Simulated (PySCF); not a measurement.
# C5H5F3N2 at 2 levels of theory: results, times and hardware

C5H5F3N2 (SMILES FC(F)(F)Cc1ncc[nH]1) has 15 atoms, and is taken here as neutral and with spin multiplicity 1. A TDDFT calculation at the B3LYP/def2-SVPD level (249 basis functions) took 2.6 min in PySCF, on 1 thread of an Intel Xeon at 2.5 GHz. Every run below took under five minutes.

Neighbour distances include: C–F 1.33 to 1.35 Å, C–N 1.30 to 1.37 Å, C–C 1.36 to 1.52 Å, N–H 1.01 Å. NMR calculation, computed with PySCF 2.14.0 (with in-house routines). Settings: pcSseg-1 (195 functions); density fitting. PBE0 took 74 s on 1 thread of an Intel Xeon at 2.5 GHz. Result: mean C shielding 73.2 ppm, mean H shielding 25.82 ppm, HOMO–LUMO gap 7.20 eV.

Another geometry was used too. Neighbour distances include: C–F 1.33 to 1.35 Å, C–N 1.31 to 1.37 Å, C–C 1.37 to 1.51 Å, N–H 1.01 Å. TDDFT calculation with polarisability, computed with PySCF 2.14.0 (with in-house routines). Settings: def2-SVPD (249 functions); density fitting; continuum solvent, tetrahydrofuran. B3LYP (6 singlets) took 2.6 min on 1 thread of an Intel Xeon at 2.5 GHz. Result: lowest singlet excitation 6.05 eV, HOMO–LUMO gap 6.62 eV.

Times are wall-clock times, each measured once on a shared host, where other jobs can slow it. The results hold for the settings shown, and need not be converged.
